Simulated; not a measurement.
# Timings for Ti3O6: PBE, MP2 and more

Ti3O6 has 9 atoms, and is taken here with a charge of −1 and with spin multiplicity 2. A run at the MP2/def2-SVPD level (240 basis functions) needed 23 s, on 4 threads of an Arm Neoverse V1, building on an earlier run.

Neighbour distances: Ti–Ti 2.79 to 3.05 Å, Ti–O 1.63 to 2.06 Å. Single points, run with an electronic-structure code. Settings: unrestricted; no search from other starts. Each one ran with 4 threads of an Arm Neoverse V1.

| Method | Basis | Energy (hartree) | Correlation energy (hartree) | Wall time | Notes |
| --- | --- | --- | --- | --- | --- |
| BLYP-D4 | def2-TZVPD (384 functions) | −3000.63139 | – | 24 s | started from an earlier run |
| PBE-D4 | def2-TZVPD (384 functions) | −2999.45790 | – | 26 s | started from an earlier run; also forces |
| r²SCAN-D4 | def2-TZVPD (384 functions) | −3000.24597 | – | 54 s | started from an earlier run |
| HF | def2-TZVPD (384 functions) | −2995.00323 | – | 52 s | started from an earlier run |
| B3LYP-D4 | 6-31G (135 functions) | −3000.06894 | – | 10 s |  |
| PBE0-D4 | def2-TZVPD (384 functions) | −2999.40968 | – | 49 s | started from an earlier run |
| MP2 | def2-SVPD (240 functions) | −2996.39870 | −2.25325 | 23 s | 21 frozen orbitals; started from an earlier run |

No ratio to PBE-D4/def2-TZVPD is drawn for the higher levels, since the runs differ in settings.

The MP2/def2-SVPD run was launched with `dft run in.yaml --threads 4 --pin off --events-out ev --progress --plain --max-ram 6963MiB`.

Each time is the wall time of a single run on a host shared with other jobs, which makes it rough. The times of the program are those of a development build of December 2026. Results belong to these settings; their convergence is not shown here.
